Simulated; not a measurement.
# Timings for C11H13MoN: PBE, MP2 and more

C11H13MoN has 26 atoms, and is taken here as neutral and with spin multiplicity 3, which need not be its ground state. A run at the MP2/def2-SVP level (264 basis functions) took 22 s, on 6 threads of an Arm Neoverse V2, building on an earlier run. Every run below took under a minute.

Neighbour distances include: Mo–N 1.74 Å, Mo–C 2.29 to 2.51 Å, C–N 1.41 Å, C–C 1.41 to 1.46 Å. Single points, run with an electronic-structure code. Settings: def2-SVP (264 functions); unrestricted; no search from other starts; core potential; started from an earlier run. Each run used 6 threads of an Arm Neoverse V2.
- PBE-D4: 9.0 s; energy −549.02663 hartree
- revPBE-D4: 9.0 s; energy −549.60790 hartree
- r²SCAN-D4: 20 s; energy −549.34420 hartree
- PBE0-D4: 21 s; energy −549.02230 hartree
- r²SCAN0-D4: 34 s; energy −549.23031 hartree
- MP2 (12 frozen orbitals): 22 s; energy −547.65460 hartree, correlation energy −1.99076 hartree

No ratio to PBE-D4 is drawn for the higher levels, because of a start from an earlier run. ⟨S²⟩ of the unrestricted determinant reaches 2.88, against 2.00 for a pure spin state.

The MP2 run was launched with `dft run in.yaml --threads 6 --pin off --events-out ev --progress --plain --max-ram 7833MiB`.

Each time is the wall time of a single run on a shared host, where other jobs can slow it. The times of the program are those of a development build of December 2026. Results belong to these settings; their convergence is not shown here.
